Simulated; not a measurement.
# Timings for C5H8O2: r²SCAN, CCSD(T) and more

C5H8O2 (SMILES C=CC=C(O)OC) has 15 atoms, and is taken here as neutral and with spin multiplicity 1. A run at the CCSD(T)/def2-SVP level (138 basis functions) took 32 s, on 2 threads of an Intel Xeon Platinum 8488C (Sapphire Rapids). Every run below took under a minute.

Neighbour distances: C–O 1.35 to 1.41 Å, C–C 1.35 to 1.45 Å, O–H 0.97 Å, C–H 1.09 to 1.10 Å. Single points, run with an electronic-structure code. Each run used 2 threads of an Intel Xeon Platinum 8488C (Sapphire Rapids).

| Method | Basis | Energy (hartree) | Correlation energy (hartree) | HOMO–LUMO gap (eV) | Dipole (D) | Wall time | Notes |
| --- | --- | --- | --- | --- | --- | --- | --- |
| PBE0 | def2-SVPD (210 functions) | −345.12180 | – | 5.65 | 3.00 | 8.4 s | also forces |
| MP2 | def2-TZVPP (329 functions) | −345.10059 | −1.28752 | – | – | 13 s | 7 frozen orbitals |
| CCSD(T) | def2-SVP (138 functions) | −344.54575 | −1.13057 | – | – | 32 s | 7 frozen orbitals |

No ratio to PBE0/def2-SVPD is drawn for MP2/def2-TZVPP or CCSD(T)/def2-SVP, since the runs differ in settings.

Another geometry was used too. Neighbour distances: C–O 1.35 to 1.41 Å, C–C 1.33 to 1.44 Å, O–H 0.96 Å, C–H 1.08 to 1.09 Å. Single point, computed with an electronic-structure code. Settings: def2-SVP (138 functions); no search from other starts. r²SCAN-D4 took 1.6 s on 2 threads of an Intel Xeon Platinum 8488C (Sapphire Rapids). Result: energy −345.29203 hartree, HOMO–LUMO gap 3.97 eV.

The CCSD(T)/def2-SVP run was launched with `dft run input.yaml --threads 2 --pin off --max-ram 5220MiB --events-out events.jsonl --progress --plain --runs-dir runs`.

Times are wall-clock times, each measured once on a host shared with other jobs, which makes it rough. The program was a development build of December 2026, and later builds may differ in speed. Unless noted, its times include a search for a lower state from other starts. The results hold for the settings shown, and need not be converged.
